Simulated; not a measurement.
# C2H2SSi: results and run times by method

C2H2SSi has 6 atoms, and is taken here as neutral and with spin multiplicity 1. A run at the CCSD(T)/def2-TZVPP level (174 basis functions) finished in 27 s, on 2 threads of an Arm Neoverse V1. Every run below took under a minute.

Neighbour distances include: C–S 1.54 Å, Si–C 1.87 Å, C–C 1.31 Å, Si–H 1.53 Å. Single points, run with an electronic-structure code. Settings: def2-TZVPP (174 functions). Hardware for each run: 2 threads of an Arm Neoverse V1.
- PBE-D4: 1.9 s; energy −764.65129 hartree
- r²SCAN-D4: 4.1 s; energy −764.95882 hartree
- B3LYP-D4: 2.6 s; energy −765.10912 hartree
- PBE0-D4: 2.6 s; energy −764.70353 hartree, HOMO–LUMO gap 3.95 eV
- ωB97M-V: 8.0 s; energy −764.98682 hartree
- CCSD(T) (12 frozen orbitals): 27 s; energy −763.96185 hartree, correlation energy −0.64521 hartree

With matching settings and hardware, r²SCAN-D4 took about 2.2 times as long as PBE-D4, ωB97M-V about 4.3 times and CCSD(T) about 15 times.

The CCSD(T) run was launched with `dft run in.yaml --threads 2 --pin off --events-out ev --progress --plain --max-ram 4352MiB`.

Each time is the wall time of a single run on a shared host, where other jobs can slow it. The program was a development build of December 2026, and later builds may differ in speed. Unless noted, its times include a search for a lower state from other starts. Results belong to these settings; their convergence is not shown here.
